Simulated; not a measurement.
# How long does PBE0 take for C2H4AuNO?

C2H4AuNO has 9 atoms, and is taken here with a charge of −1 and with spin multiplicity 2. A run at the PBE0-D4/def2-TZVPD level (230 basis functions) needed 42 s, on 2 threads of an Arm Neoverse V1, building on an earlier run. Every run below took under five minutes.

Neighbour distances include: Au–O 1.94 Å, Au–N 1.96 Å, C–N 1.15 Å, C–C 1.45 Å. Single points, run with an electronic-structure code. Settings: def2-TZVPD (230 functions); unrestricted; no search from other starts; core potential; started from an earlier run. Each run used 2 threads of an Arm Neoverse V1.
- PBE-D4: 40 s; energy −344.22423 hartree
- r²SCAN-D4: 61 s; energy −344.35967 hartree
- PBE0-D4: 42 s; energy −344.16951 hartree

No ratio to PBE-D4 is drawn for r²SCAN-D4 or PBE0-D4, because of a start from an earlier run. The highest filled level lies above zero in at least one run, where the extra charge is then held only by the finite basis.

The PBE0-D4 run was launched with `dft run in.yaml --threads 2 --pin off --events-out ev --progress --plain --max-ram 4352MiB`.

Times are wall-clock times, each measured once on a shared host, where other jobs can slow it. The program was a development build of December 2026, and later builds may differ in speed. Results belong to these settings; their convergence is not shown here.
